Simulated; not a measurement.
# CH2F2GaSi: results and run times by method

CH2F2GaSi has 7 atoms, and is taken here with a charge of +1 and with spin multiplicity 1. A run at the CCSD(T)/def2-SVP level (102 basis functions) needed 12 s, on 2 threads of an Intel Xeon Platinum 8375C (Ice Lake). Every run below took under a minute.

Neighbour distances include: Ga–F 1.71 to 2.10 Å, Ga–C 1.95 Å, Si–F 1.76 Å, Si–C 1.95 Å. Single points, computed with an electronic-structure code. Each run used 2 threads of an Intel Xeon Platinum 8375C (Ice Lake).
- PBE0 (def2-TZVPD, 232 functions; also forces): 7.8 s; energy −2452.62695 hartree, HOMO–LUMO gap 4.90 eV
- MP2 (def2-TZVPP, 211 functions; 17 frozen orbitals): 9.6 s; energy −2450.97764 hartree, correlation energy −0.96656 hartree
- CCSD(T) (def2-SVP, 102 functions; 17 frozen orbitals): 12 s; energy −2450.18137 hartree, correlation energy −0.82039 hartree

No ratio to PBE0/def2-TZVPD is drawn for MP2/def2-TZVPP or CCSD(T)/def2-SVP, since the runs differ in settings.

The CCSD(T)/def2-SVP run was launched with `dft run input.yaml --threads 2 --pin off --max-ram 4350MiB --events-out events.jsonl --progress --plain --runs-dir runs`.

Each time is the wall time of a single run on a host shared with other jobs, which makes it rough. The times of the program are those of a development build of December 2026. Unless noted, its times include a search for a lower state from other starts. The results hold for the settings shown, and need not be converged.
